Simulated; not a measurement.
Timings for BH2Cl3: PBE, CCSD(T) and more

BH2Cl3 has 6 atoms, and is taken here as neutral and with spin multiplicity 1. A run at the CCSD(T)/def2-TZVPP level (185 basis functions) took 84 s, on 2 threads of an Arm Neoverse N1. Every run below took under five minutes.

Neighbour distances: B–Cl 1.74 Å, H–H 0.75 Å. No bond of normal length joins BCl3 and H2, which come within 3.24 Å. Single points, computed with an electronic-structure code. Each run used 2 threads of an Arm Neoverse N1.

Method     Basis                       Energy (hartree)  Correlation energy (hartree)  HOMO–LUMO gap (eV)  Wall time  Notes
LDA        def2-TZVPP (185 functions)  −1402.03347       –                             –                   1.7 s
PBE-D4     def2-TZVPP (185 functions)  −1406.19408       –                             –                   3.1 s
B97M-V     def2-TZVPP (185 functions)  −1406.45290       –                             –                   18 s
r²SCAN-D4  def2-TZVPP (185 functions)  −1406.69103       –                             –                   7.0 s
HF         STO-3G (34 functions)       −1389.34397       –                             –                   0.15 s
B3LYP-D4   def2-TZVPP (185 functions)  −1406.85547       –                             –                   4.3 s
PBE0-D4    def2-TZVPP (185 functions)  −1406.30999       –                             7.41                5.5 s
ωB97M-V    def2-TZVPP (185 functions)  −1406.71280       –                             –                   15 s
B2PLYP     def2-TZVPP (185 functions)  −1406.38037       –                             –                   8.0 s      16 frozen orbitals
MP2        def2-QZVPP (327 functions)  −1405.28466       −0.76044                      –                   21 s       16 frozen orbitals
RPA@PBE    def2-TZVPP (185 functions)  −1405.59179       −1.15395                      –                   6.5 s      16 frozen orbitals
CCSD(T)    def2-TZVPP (185 functions)  −1405.26394       −0.77896                      –                   84 s       16 frozen orbitals

At the same numerical settings on the same kind of machine, B2PLYP/def2-TZVPP took about 2.6 times as long as PBE-D4/def2-TZVPP, RPA@PBE/def2-TZVPP about 2.1 times and CCSD(T)/def2-TZVPP about 27 times. No ratio to PBE-D4/def2-TZVPP is drawn for MP2/def2-QZVPP, since the runs differ in settings.

The CCSD(T)/def2-TZVPP run was launched with:
    dft run in.yaml --threads 2 --pin off --events-out ev --progress --plain --max-ram 4352MiB

Each time is the wall time of a single run on a shared host, where other jobs can slow it. The program was a development build of December 2026, and later builds may differ in speed. Unless noted, its times include a search for a lower state from other starts. Results belong to these settings; their convergence is not shown here.
